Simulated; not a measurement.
# CaTa23O59: results and run times by method

The system is a supercell of composition CaTa23O59 with a charge of +1 per cell. A run at the r²SCAN level (83 atoms, 1×1×1 k mesh) finished in 19 s, on one NVIDIA H100 GPU and 4 threads of an AMD EPYC 7R13 (Zen 3).

Cell: 83 atoms, edges of 13.272, 13.272 and 10.709 Å, angles of 90°, 90° and 50.9°, 17.63 Å³ per atom. Single points with forces, run with an electronic-structure code. Settings: a 1×1×1 k mesh; no spin polarisation. Hardware for each run: one NVIDIA H100 GPU and 4 threads of an AMD EPYC 7R13 (Zen 3).
- PBEsol (plane waves to 420 eV with PAW (an earlier set); started from an earlier run): 7.1 s; gap 0.04 eV, largest force 0.024 eV/Å
- r²SCAN (plane waves to 500 eV with PAW (an earlier set)): 19 s; gap 0.04 eV, largest force 0.207 eV/Å

No ratio is drawn from the two times, since the runs differ in settings.

Times are wall-clock times, each measured once on a shared host, where other jobs can slow it. Other jobs may have used the GPU too. The times of the program are those of a development build of December 2026. Gaps lie between the cell's highest filled and lowest empty level on the k mesh. The results hold for the settings shown, and need not be converged.
